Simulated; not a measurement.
How long does r²SCAN take for Li2CdSn?

The system is a crystal of composition Li2CdSn. A relaxation of cell and atoms at the r²SCAN level (4 atoms, 12×12×12 k mesh) needed 51 s, on 1 thread of an Arm Neoverse V2.

Starting cell: 4 atoms, space group Fm-3m, edges of 4.718 Å, angles of 60°, 18.56 Å³ per atom. Relaxations of cell and atoms, run with an electronic-structure code. Settings: a 12×12×12 k mesh; no spin polarisation. Hardware for each run: 1 thread of an Arm Neoverse V2.

Method  Basis        Relaxed volume (Å³/atom)  Gap (eV)  Wall time
PBE     PAW, 420 eV  19.08                     none      24 s
r²SCAN  PAW, 500 eV  18.65                     none      51 s

No cost ratio is given, since the runs differ in settings.

The r²SCAN run was launched with:
    dft run input.yaml --threads 1 --pin off --max-ram 2560MiB --backend cpu --events-out ev --progress --plain --runs-dir out

Times are wall-clock times, each measured once on a host shared with other jobs, which makes it rough. The program was a development build of December 2026, and later builds may differ in speed. The results hold for the settings shown, and need not be converged.
